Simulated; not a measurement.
# The cost of calculations on C5H8BrF

C5H8BrF (SMILES CC1(CBr)CC1F) has 15 atoms, and is taken here as neutral and with spin multiplicity 1. A run at the r²SCAN-D4/def2-SVP level (156 basis functions) took 2.3 s, on 4 threads of an Arm Neoverse V2. Every run below took under ten seconds.

Neighbour distances: C–Br 1.96 Å, C–F 1.36 Å, C–C 1.50 to 1.51 Å, C–H 1.08 to 1.09 Å. Single points, run with an electronic-structure code. Each one ran with 4 threads of an Arm Neoverse V2.

| Method | Basis | Energy (hartree) | Wall time | Notes |
| --- | --- | --- | --- | --- |
| r²SCAN-D4 | def2-SVP (156 functions) | −2868.61598 | 2.3 s | no search from other starts |
| HF | STO-3G (56 functions) | −2834.36782 | 0.22 s |  |

No cost ratio is given, since the runs differ in settings.

The r²SCAN-D4/def2-SVP run was launched with `dft run input.yaml --threads 4 --pin off --max-ram 7830MiB --events-out events.jsonl --progress --plain --runs-dir runs`.

Times are wall-clock times, each measured once on a shared host, where other jobs can slow it. The program was a development build of December 2026, and later builds may differ in speed. Unless noted, its times include a search for a lower state from other starts. The results hold for the settings shown, and need not be converged.
